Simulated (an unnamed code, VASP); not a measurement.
# Timings for Ba2MnSbO6: PBE and r²SCAN

The system is a crystal of composition Ba2MnSbO6. A run at the r²SCAN level (10 atoms, 4×4×4 k mesh) finished in 7.3 min in VASP, with 1 MPI rank on an Intel Xeon Platinum 8488C (Sapphire Rapids).

Starting cell: 10 atoms, space group Fm-3m, edges of 5.642 Å, angles of 60°, 12.70 Å³ per atom. Relaxation of cell and atoms, run with the unnamed code. Further output: DOS, Bader charges, populations and fields on a grid. Settings: plane waves to 420 eV with PAW; a 5×5×5 k mesh; spin-polarised; started from an earlier run; PBE. Result: relaxed volume 13.60 Å³/atom, no gap, net moment 4.00 μB.

Another cell: 10 atoms, space group Fm-3m, edges of 5.644 Å, angles of 60°, 12.71 Å³ per atom. Single point with forces, stress, populations and fields on a grid, run with VASP 6.6.1. Settings: plane waves to 660 eV with PAW (Ba_sv, Mn_pv, O, Sb); a 4×4×4 k mesh; spin-polarised. r²SCAN took 7.3 min with 1 MPI rank on an Intel Xeon Platinum 8488C (Sapphire Rapids). Result: no gap, pressure 9.2 GPa, largest force 0.288 eV/Å, net moment 4.00 μB.

The time of r²SCAN includes a first step with PBE, which took 2.4 min.

Each step of the r²SCAN run was launched with `mpirun -np 1 vasp_std > vasp.out`.

Times are wall-clock times, each measured once on a shared host, where other jobs can slow it. The results hold for the settings shown, and need not be converged.
